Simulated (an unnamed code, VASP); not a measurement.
What PBE and B3LYP cost for Lu

The system is a crystal of composition Lu. A run at the B3LYP-D4 level (1 atom, 7×7×7 k mesh) took 56 min in VASP, with 2 MPI ranks on an AMD EPYC 7R13 (Zen 3).

Cell: 1 atom, space group Im-3m, edges of 3.385 Å, angles of 109.5°, 29.85 Å³ per atom. Single points, computed with VASP 6.6.1. Settings: plane waves to 520 eV with PAW (Lu); no spin polarisation.

Method      k mesh    Gap (eV)  Pressure (GPa)  Wall time  Hardware                                                 Notes
PBE-D3(BJ)  7×7×7     none      −2.3            8.8 s      1 MPI rank, Intel Xeon 6975P-C (Granite Rapids)          also fields on a grid
r²SCAN      10×10×10  none      −0.3            1.9 min    1 MPI rank, Intel Xeon Platinum 8488C (Sapphire Rapids)  also populations
B3LYP-D4    7×7×7     none      0.6             56 min     2 MPI ranks, AMD EPYC 7R13 (Zen 3)                       also fields on a grid

No ratio to PBE-D3(BJ) is drawn for r²SCAN or B3LYP-D4, since the runs differ in hardware and settings. The times of r²SCAN and B3LYP-D4 include a first step with PBE, which took 20 s and 7.7 s.

The starting cell is the same as above. Relaxations of cell and atoms, computed with the unnamed code. Settings: a 10×10×10 k mesh; no spin polarisation.

Method  Basis        Relaxed volume (Å³/atom)  Gap (eV)  Notes
PBE     PAW, 420 eV  29.60                     none
r²SCAN  PAW, 500 eV  29.49                     none      also fields on a grid

Each step of the B3LYP-D4 run was launched with:
    mpirun -np 2 vasp_std > vasp.out

Times are wall-clock times, each measured once on a host shared with other jobs, which makes it rough. The unnamed code was a development build of December 2026. The results hold for the settings shown, and need not be converged.
